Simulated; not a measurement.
How long does CCSD(T) take for C2H8MgN2?

C2H8MgN2 (SMILES C[N](C)[Mg][NH2]) has 13 atoms, and is taken here as neutral and with spin multiplicity 1. A run at the CCSD(T)/def2-TZVPP level (268 basis functions) took 63 s, on 4 threads of an Intel Xeon 6975P-C (Granite Rapids). Every run below took under five minutes.

Neighbour distances: Mg–N 1.88 to 1.90 Å, C–N 1.44 Å, N–H 1.01 Å, C–H 1.10 Å. Single points, computed with an electronic-structure code. Each run used 4 threads of an Intel Xeon 6975P-C (Granite Rapids).

Method      Basis                       Energy (hartree)  Correlation energy (hartree)  HOMO–LUMO gap (eV)  Dipole (D)  Wall time  Notes
BLYP-D4     def2-TZVPP (268 functions)  −390.64261        –                             2.54                –           1.3 s
revPBE-D4   def2-TZVPP (268 functions)  −390.62281        –                             2.66                –           1.2 s
B97M-V      def2-TZVPP (268 functions)  −390.63846        –                             2.88                –           4.1 s
r²SCAN-D4   def2-TZVPP (268 functions)  −390.56443        –                             3.22                0.63        2.1 s      also forces
HSE06-D4    def2-TZVPP (268 functions)  −390.35665        –                             3.78                –           1.8 s
PBE0-D4     def2-TZVPP (268 functions)  −390.37357        –                             4.53                –           1.7 s
r²SCANh-D4  def2-TZVPP (268 functions)  −390.55305        –                             3.91                –           2.4 s
PBE-QIDH    def2-TZVPP (268 functions)  −390.30945        –                             –                   –           3.3 s      5 frozen orbitals
MP2         def2-QZVPP (531 functions)  −390.09228        −1.08640                      –                   –           16 s       5 frozen orbitals
RPA@PBE     def2-TZVPP (268 functions)  −390.53732        −1.59702                      –                   –           5.5 s      5 frozen orbitals
CCSD(T)     def2-TZVPP (268 functions)  −390.05621        −1.06919                      –                   –           63 s       5 frozen orbitals

With matching settings and hardware, PBE-QIDH/def2-TZVPP took about 2.5 times as long as BLYP-D4/def2-TZVPP, RPA@PBE/def2-TZVPP about 4.2 times and CCSD(T)/def2-TZVPP about 48 times. No ratio to BLYP-D4/def2-TZVPP is drawn for r²SCAN-D4/def2-TZVPP or MP2/def2-QZVPP, since the runs differ in settings.

Neighbour distances: Mg–N 1.88 to 1.90 Å, C–N 1.44 Å, N–H 1.01 Å, C–H 1.10 Å. Single points, computed with an electronic-structure code.

Method   Basis                       Energy (hartree)  Correlation energy (hartree)  HOMO–LUMO gap (eV)  Dipole (D)  Wall time  Hardware                                            Notes
PBE-D4   def2-TZVPP (268 functions)  −390.33614        –                             2.60                0.64        3.7 s      2 threads, AMD EPYC 7R13 (Zen 3)                    also forces
MP2      def2-QZVPP (531 functions)  −390.09228        −1.08640                      –                   –           2.9 s      1 × NVIDIA H100 + 2 threads, AMD EPYC 7R13 (Zen 3)  5 frozen orbitals
CCSD(T)  def2-TZVPP (268 functions)  −390.05622        −1.06919                      –                   –           5.5 s      1 × NVIDIA H100 + 2 threads, AMD EPYC 7R13 (Zen 3)  5 frozen orbitals

No ratio to PBE-D4/def2-TZVPP is drawn for MP2/def2-QZVPP or CCSD(T)/def2-TZVPP, since the runs differ in hardware and settings.

Neighbour distances at the start: Mg–N 1.91 to 1.94 Å, C–N 1.44 Å, N–H 1.02 Å, C–H 1.09 to 1.11 Å. Geometry optimisation, run with an electronic-structure code. Settings: def2-TZVP (204 functions). PBE0-D4 took 22 s on one NVIDIA H100 GPU and 2 threads of an AMD EPYC 7R13 (Zen 3). Result: energy −390.36969 hartree, dipole 0.66 D.

The CCSD(T)/def2-TZVPP (CPU) run was launched with:
    dft run in.yaml --threads 4 --pin off --events-out ev --progress --plain --max-ram 10444MiB

Each time is the wall time of a single run on a host shared with other jobs, which makes it rough. Other jobs may have used the GPU too. The program was a development build of December 2026, and later builds may differ in speed. Unless noted, its times include a search for a lower state from other starts. The results hold for the settings shown, and need not be converged.
